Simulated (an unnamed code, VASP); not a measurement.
Timings for Na3MoO3F3: PBE, PBE0 and more

The system is a crystal of composition Na3MoO3F3. A run at the PBE0 level (10 atoms, 2×2×2 k mesh) took 5.8 min in VASP, with 1 MPI rank on an Intel Xeon (Emerald Rapids).

Starting cell: 10 atoms, space group R3, edges of 5.838 Å, angles of 57.7°, 13.31 Å³ per atom. Relaxations of cell and atoms, run with the unnamed code. Settings: no spin polarisation.

Method      Basis                         k mesh  Relaxed volume (Å³/atom)  Gap (eV)
PBE-D3(BJ)  PAW, 420 eV                   6×6×6   13.36                     3.96
r²SCAN      PAW (an earlier set), 500 eV  4×4×4   13.12                     4.46

Another cell: 10 atoms, space group R3, edges of 5.823 Å, angles of 57.4°, 13.12 Å³ per atom. Single points with forces and stress, computed with VASP 6.6.1. Settings: plane waves to 520 eV with PAW (F, Mo_sv, Na_pv, O); no spin polarisation.

Method  k mesh  Gap (eV)  Pressure (GPa)  Largest force (eV/Å)  Wall time  Hardware                                 Notes
r²SCAN  4×4×4   4.46      0.2             0.231                 6.2 min    1 MPI rank, AMD EPYC (Zen 5)
PBE0    2×2×2   6.43      −0.5            0.623                 5.8 min    1 MPI rank, Intel Xeon (Emerald Rapids)  PRECFOCK = Fast

No cost ratio is given, since the runs differ in hardware and settings. The times of r²SCAN and PBE0 include a first step with PBE, which took 70 s and 32 s.

Each step of the PBE0 run was launched with:
    mpirun -np 1 vasp_std > vasp.out

Times are wall-clock times, each measured once on a shared host, where other jobs can slow it. Gaps are read on the k mesh, which can miss the band edges. Results belong to these settings; their convergence is not shown here.
